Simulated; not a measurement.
# CH4Si2: results and run times by method

CH4Si2 (SMILES C[SiH]=[Si]) has 7 atoms, and is taken here as neutral and with spin multiplicity 3, which need not be its ground state. A run at the r²SCAN-D4/def2-SVP level (70 basis functions) needed 1.8 s, on 2 threads of an Arm Neoverse V1. Every run below took under ten seconds.

Neighbour distances: Si–Si 2.19 Å, Si–C 1.92 Å, Si–H 1.50 Å, C–H 1.09 Å. Single points, computed with an electronic-structure code. Settings: unrestricted. Each one ran with 2 threads of an Arm Neoverse V1.
- r²SCAN-D4 (def2-SVP, 70 functions; no search from other starts): 1.8 s; energy −619.09475 hartree
- HF (STO-3G, 27 functions): 0.22 s; energy −610.80060 hartree

No ratio is drawn from the two times, since the runs differ in settings.

The r²SCAN-D4/def2-SVP run was launched with `dft run input.yaml --threads 2 --pin off --max-ram 4350MiB --events-out events.jsonl --progress --plain --runs-dir runs`.

Times are wall-clock times, each measured once on a host shared with other jobs, which makes it rough. The program was a development build of December 2026, and later builds may differ in speed. Unless noted, its times include a search for a lower state from other starts. The results hold for the settings shown, and need not be converged.
